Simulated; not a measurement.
# How long does B3LYP take for C2H5FN2O?

C2H5FN2O (SMILES C=NC(N)(O)F) has 11 atoms, and is taken here as neutral and with spin multiplicity 1. A geometry optimisation at the B3LYP/STO-3G level (35 basis functions) finished in 1.8 min, on 1 thread of an AMD EPYC 7R43 (Zen 3). Every run below took under five minutes.

Neighbour distances at the start include: C–F 1.38 Å, C–O 1.37 Å, C–N 1.31 to 1.44 Å, O–H 0.98 Å. Geometry optimisations, run with an electronic-structure code. Settings: STO-3G (35 functions). Each run used 1 thread of an AMD EPYC 7R43 (Zen 3).
- B3LYP: 1.8 min; energy −358.82065 hartree, dipole 1.62 D
- r²SCANh-D4: 2.5 min; energy −358.70399 hartree, dipole 1.56 D

No ratio is drawn from the two times, since the runs differ in settings.

The B3LYP run was launched with `dft run input.yaml --threads 1 --pin off --max-ram 2048MiB --backend cpu --events-out ev --progress --plain --runs-dir out`.

Times are wall-clock times, each measured once on a shared host, where other jobs can slow it. The times of the program are those of a development build of December 2026. Unless noted, its times include a search for a lower state from other starts. The results hold for the settings shown, and need not be converged.
